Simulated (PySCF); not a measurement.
What BP86 and ωB97X cost for C2H2BeFO

C2H2BeFO has 7 atoms, and is taken here with a charge of +1 and with spin multiplicity 1. A run at the ωB97X-D3(BJ)/ma-def2-TZVP level (175 basis functions) needed 15 s in PySCF, on 1 thread of an Intel Xeon at 2.7 GHz.

Neighbour distances include: C–F 1.31 Å, C–O 1.30 Å, Be–O 1.54 Å, C–C 1.43 Å. Single points, computed with PySCF 2.14.0 (with in-house routines). Settings: density fitting. Hardware for each run: 1 thread of an Intel Xeon at 2.7 GHz.

Method        Basis                         Energy (hartree)  HOMO–LUMO gap (eV)  Wall time
BP86-D3(BJ)   def2-SV(P) (69 functions)     −266.67492        2.85                6.0 s
ωB97X-D3(BJ)  ma-def2-TZVP (175 functions)  −267.06277        9.29                15 s

No ratio is drawn from the two times, since the runs differ in settings.

Each time is the wall time of a single run on a host shared with other jobs, which makes it rough. The results hold for the settings shown, and need not be converged.
